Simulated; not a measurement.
# What r²SCAN and CCSD(T) cost for C5H5BBrN

C5H5BBrN (SMILES Bc1cncc(Br)c1) has 13 atoms, and is taken here as neutral and with spin multiplicity 1. A run at the CCSD(T)/def2-SVP level (155 basis functions) needed 2.9 min, on 2 threads of an Intel Xeon at 2.5 GHz (Skylake/Cascade Lake).

Neighbour distances include: C–Br 1.90 Å, C–N 1.34 Å, C–C 1.40 to 1.42 Å, B–C 1.55 Å. Single points, computed with an electronic-structure code. Hardware for each run: 2 threads of an Intel Xeon at 2.5 GHz (Skylake/Cascade Lake).

| Method | Basis | Energy (hartree) | Correlation energy (hartree) | Wall time | Notes |
| --- | --- | --- | --- | --- | --- |
| MP2 | def2-TZVPP (335 functions) | −2845.22015 | −1.34723 | 55 s | 16 frozen orbitals |
| CCSD(T) | def2-SVP (155 functions) | −2844.45762 | −1.19883 | 2.9 min | 16 frozen orbitals |

No ratio is drawn from the two times, since the runs differ in settings.

Another geometry was used too. Neighbour distances include: C–Br 1.91 Å, C–N 1.32 Å, C–C 1.38 to 1.40 Å, B–C 1.55 Å. Single point, computed with an electronic-structure code. Settings: def2-SVP (155 functions); no search from other starts. r²SCAN-D4 took 7.2 s on 2 threads of an Intel Xeon at 2.5 GHz (Skylake/Cascade Lake). Result: energy −2846.58946 hartree, HOMO–LUMO gap 3.25 eV.

The CCSD(T)/def2-SVP run was launched with `dft run input.yaml --threads 2 --pin off --max-ram 5220MiB --events-out events.jsonl --progress --plain --runs-dir runs`.

Times are wall-clock times, each measured once on a shared host, where other jobs can slow it. The times of the program are those of a development build of December 2026. Unless noted, its times include a search for a lower state from other starts. The results hold for the settings shown, and need not be converged.
